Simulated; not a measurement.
CsBr2: results and run times by method

CsBr2 has 3 atoms, and is taken here with a charge of −1 and with spin multiplicity 5, which need not be its ground state. A run at the RPA@PBE/def2-TZVPD level (146 basis functions) needed 48 s, on 4 threads of an Arm Neoverse V1, building on an earlier run. Every run below took under five minutes.

No bond of normal length joins Cs, Br and Br, which come within 4.70 Å. Single points, run with an electronic-structure code. Settings: def2-TZVPD (146 functions); unrestricted; no search from other starts; core potential; started from an earlier run. Each run used 4 threads of an Arm Neoverse V1.

Method      Energy (hartree)  Correlation energy (hartree)  Wall time  Notes
PBE-D4      −5167.59349       –                             28 s
r²SCAN-D4   −5168.33313       –                             39 s
HF          −5164.64500       –                             8.0 s
HSE06-D4    −5167.77512       –                             32 s
PBE0-D4     −5167.76775       –                             72 s
r²SCAN0-D4  −5168.31948       –                             54 s
B2PLYP      −5167.51172       –                             61 s       18 frozen orbitals
MP2         −5165.24491       −0.59991                      67 s       18 frozen orbitals
RPA@PBE     −5165.57122       −0.96295                      48 s       18 frozen orbitals

No ratio to PBE-D4 is drawn for the higher levels, because of a start from an earlier run. The highest filled level lies above zero in at least one run, where the extra charge is then held only by the finite basis.

The RPA@PBE run was launched with:
    dft run in.yaml --threads 4 --pin off --events-out ev --progress --plain --max-ram 3916MiB

Each time is the wall time of a single run on a shared host, where other jobs can slow it. The program was a development build of December 2026, and later builds may differ in speed. Results belong to these settings; their convergence is not shown here.
